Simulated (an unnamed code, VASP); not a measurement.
# How long does r²SCAN take for SmTlO2?

The system is a crystal of composition SmTlO2. A run at the r²SCAN+U level (4 atoms, 6×6×6 k mesh) finished in 17 s in the unnamed code, on 2 threads of an Arm Neoverse V1.

Cell: 4 atoms, space group R-3m, edges of 6.724 Å, angles of 30.4°, 17.29 Å³ per atom. Single point with forces and stress, computed with the unnamed code. Settings: plane waves to 500 eV with PAW; a 6×6×6 k mesh; no spin polarisation. r²SCAN+U (U = 6 eV on Sm) took 17 s on 2 threads of an Arm Neoverse V1. Result: no gap, pressure 1.2 GPa, largest force 0.947 eV/Å.

The forces show that the atoms are well away from equilibrium.

The cell is the same as above. Single point with forces, stress and populations, computed with VASP 6.6.1. Settings: plane waves to 600 eV with PAW (O, Sm, Tl_d); a 6×6×6 k mesh; spin-polarised; PBE+U (U = 4 eV on Sm). Result: no gap, pressure 3.3 GPa, largest force 1.108 eV/Å, net moment 5.00 μB.

The forces show that the atoms are well away from equilibrium.

The r²SCAN+U run was launched with `dft run input.yaml --threads 2 --pin off --max-ram 5632MiB --backend cpu --events-out ev --progress --plain --runs-dir out`.

Each time is the wall time of a single run on a shared host, where other jobs can slow it. The unnamed code was a development build of December 2026, and later builds may differ in speed. Some runs may not have reached the lowest state. Results belong to these settings; their convergence is not shown here.
